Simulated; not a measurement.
# CH3Al2FGe: results and run times by method

CH3Al2FGe has 8 atoms, and is taken here as neutral and with spin multiplicity 1. A run at the CCSD(T)/def2-SVP level (111 basis functions) needed 11 s, on 2 threads of an Arm Neoverse V2. Every run below took under a minute.

Neighbour distances include: Ge–C 1.77 Å, Al–Al 2.65 Å, Al–F 1.68 Å, Al–C 1.89 to 1.96 Å. Single points, computed with an electronic-structure code. Hardware for each run: 2 threads of an Arm Neoverse V2.

| Method | Basis | Energy (hartree) | Correlation energy (hartree) | HOMO–LUMO gap (eV) | Dipole (D) | Wall time | Notes |
| --- | --- | --- | --- | --- | --- | --- | --- |
| PBE0 | def2-TZVPD (244 functions) | −2701.09719 | – | 4.78 | 3.66 | 14 s | also forces |
| MP2 | def2-TZVPP (236 functions) | −2699.17382 | −0.79781 | – | – | 7.5 s | 21 frozen orbitals |
| CCSD(T) | def2-SVP (111 functions) | −2698.47377 | −0.70279 | – | – | 11 s | 21 frozen orbitals |

No ratio to PBE0/def2-TZVPD is drawn for MP2/def2-TZVPP or CCSD(T)/def2-SVP, since the runs differ in settings.

Another geometry was used too. Neighbour distances include: Ge–C 1.81 Å, Al–Al 2.73 Å, Al–F 1.65 Å, Al–C 1.95 to 1.98 Å. Single point, computed with an electronic-structure code. Settings: def2-SVP (111 functions); no search from other starts. r²SCAN-D4 took 2.0 s on 2 threads of an Arm Neoverse V2. Result: energy −2700.99684 hartree.

The CCSD(T)/def2-SVP run was launched with `dft run input.yaml --threads 2 --pin off --max-ram 4350MiB --events-out events.jsonl --progress --plain --runs-dir runs`.

Each time is the wall time of a single run on a shared host, where other jobs can slow it. The times of the program are those of a development build of December 2026. Unless noted, its times include a search for a lower state from other starts. Results belong to these settings; their convergence is not shown here.
